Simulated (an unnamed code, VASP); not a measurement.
# SnSi7 at 3 levels of theory: results, times and hardware

The system is a crystal of composition SnSi7. A run at the HSE06 level (8 atoms, 6×6×4 k mesh) took 3.7 min in the unnamed code, on 8 threads of an Arm Neoverse V2.

Cell: 8 atoms, space group Cm, edges of 3.932, 6.816 and 6.826 Å, angles of 99.5°, 90° and 106.8°, 21.57 Å³ per atom. Single points with forces and stress, run with the unnamed code. Settings: no spin polarisation.

| Method | Basis | k mesh | Gap (eV) | Pressure (GPa) | Largest force (eV/Å) | Wall time | Hardware | Notes |
| --- | --- | --- | --- | --- | --- | --- | --- | --- |
| PBEsol | PAW (an earlier set), 420 eV | 6×6×4 | 0.25 | 0.0 | 0.004 | 6.9 s | 3 threads, Intel Xeon at 2.3 GHz |  |
| r²SCAN | PAW (an earlier set), 500 eV | 10×10×6 | 0.44 | 0.6 | 0.034 | 25 s | 4 threads, Intel Xeon 6975P-C (Granite Rapids) |  |
| HSE06 | PAW (an earlier set), 420 eV | 6×6×4 | 0.85 | 0.4 | 0.044 | 3.7 min | 8 threads, Arm Neoverse V2 | also bands on a path |

No ratio to PBEsol is drawn for r²SCAN or HSE06, since the runs differ in hardware and settings. From PBEsol to HSE06 the gap goes from 0.25 to 0.85 eV.

Starting cell: 8 atoms, space group Cm, edges of 3.934, 6.814 and 6.814 Å, angles of 99.6°, 90° and 106.8°, 21.52 Å³ per atom. Relaxations of cell and atoms, computed with VASP 6.6.1. Settings: a 6×6×4 k mesh; no spin polarisation.

| Method | Basis | Relaxed volume (Å³/atom) | Gap (eV) |
| --- | --- | --- | --- |
| PBEsol | PAW (Si, Sn_d), 500 eV | 21.59 | 0.25 |
| r²SCAN | PAW (Si, Sn_d), 550 eV | 21.69 | 0.53 |

The HSE06 run was launched with `dft run input.yaml --threads 8 --pin off --max-ram 22528MiB --backend cpu --events-out ev --progress --plain --runs-dir out`.

Times are wall-clock times, each measured once on a shared host, where other jobs can slow it. The times of the unnamed code are those of a development build of December 2026. Gaps are read on the k mesh, which can miss the band edges. The results hold for the settings shown, and need not be converged.
